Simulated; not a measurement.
# Timings for SiH3Se3Cl: HF and r²SCAN

SiH3Se3Cl (SMILES [SiH3][Se][Se][Se]Cl) has 8 atoms, and is taken here as neutral and with spin multiplicity 1. A run at the r²SCAN-D4/def2-SVP level (147 basis functions) needed 3.3 s, on 2 threads of an Arm Neoverse V2. Every run below took under ten seconds.

Neighbour distances: Se–Se 2.28 to 2.34 Å, Se–Cl 2.15 Å, Si–Se 2.32 Å, Si–H 1.46 Å. Single points, computed with an electronic-structure code. Hardware for each run: 2 threads of an Arm Neoverse V2.

| Method | Basis | Energy (hartree) | HOMO–LUMO gap (eV) | Wall time | Notes |
| --- | --- | --- | --- | --- | --- |
| r²SCAN-D4 | def2-SVP (147 functions) | −7955.02802 | 3.09 | 3.3 s | no search from other starts |
| HF | STO-3G (75 functions) | −7862.68576 | – | 0.64 s |  |

No cost ratio is given, since the runs differ in settings.

The r²SCAN-D4/def2-SVP run was launched with `dft run input.yaml --threads 2 --pin off --max-ram 6090MiB --events-out events.jsonl --progress --plain --runs-dir runs`.

Each time is the wall time of a single run on a host shared with other jobs, which makes it rough. The times of the program are those of a development build of December 2026. Unless noted, its times include a search for a lower state from other starts. Results belong to these settings; their convergence is not shown here.
